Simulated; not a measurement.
# Li8ZrO6: results and run times by method

The system is a periodic cell of composition Li8ZrO6. A run at the r²SCAN level (30 atoms, 5×5×2 k mesh) needed 46 s, on 1 thread of an Intel Xeon 6975P-C (Granite Rapids). Every run below took under a minute.

Cell: 30 atoms, space group P6_3cm, edges of 5.750, 5.750 and 10.906 Å, angles of 90°, 90° and 120°, 10.41 Å³ per atom. Single points with forces, stress, populations and field gradients, computed with an electronic-structure code. Settings: a 5×5×2 k mesh; no spin polarisation. Hardware for each run: 1 thread of an Intel Xeon 6975P-C (Granite Rapids).
- PBE (plane waves to 420 eV with PAW): 24 s; gap 4.03 eV, pressure −2.0 GPa, largest force 0.483 eV/Å
- r²SCAN (plane waves to 500 eV with PAW): 46 s; gap 4.59 eV, pressure −4.4 GPa, largest force 0.604 eV/Å

No cost ratio is given, since the runs differ in settings.

The r²SCAN run was launched with `dft run input.yaml --threads 1 --pin off --max-ram 2560MiB --backend cpu --events-out ev --progress --plain --runs-dir out`.

Times are wall-clock times, each measured once on a shared host, where other jobs can slow it. The times of the program are those of a development build of December 2026. Gaps are read on the k mesh, which can miss the band edges. Results belong to these settings; their convergence is not shown here.
